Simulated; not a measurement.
# SrY3: results and run times by method

The system is a crystal of composition SrY3. A relaxation of cell and atoms at the r²SCAN level (8 atoms, 4×4×4 k mesh) needed 1.8 min, on 1 thread of an Arm Neoverse V1. Every run below took under five minutes.

Starting cell: 8 atoms, space group Pm-3n, edges of 6.159 Å, angles of 90°, 29.21 Å³ per atom. Relaxation of cell and atoms, run with an electronic-structure code. Settings: plane waves to 500 eV with PAW; a 4×4×4 k mesh; no spin polarisation. r²SCAN took 1.8 min on 1 thread of an Arm Neoverse V1. Result: relaxed volume 37.97 Å³/atom, no gap.

Starting cell: 8 atoms, space group Pm-3n, edges of 6.009 Å, angles of 90°, 27.12 Å³ per atom. Relaxation of cell and atoms, run with an electronic-structure code. Settings: plane waves to 420 eV with PAW; a 3×3×3 k mesh; no spin polarisation. PBE took 18 s on 1 thread of an Arm Neoverse V1. Result: relaxed volume 36.98 Å³/atom, no gap.

The r²SCAN run was launched with `dft run input.yaml --threads 1 --pin off --max-ram 2560MiB --backend cpu --events-out ev --progress --plain --runs-dir out`.

Each time is the wall time of a single run on a shared host, where other jobs can slow it. The program was a development build of December 2026, and later builds may differ in speed. The results hold for the settings shown, and need not be converged.
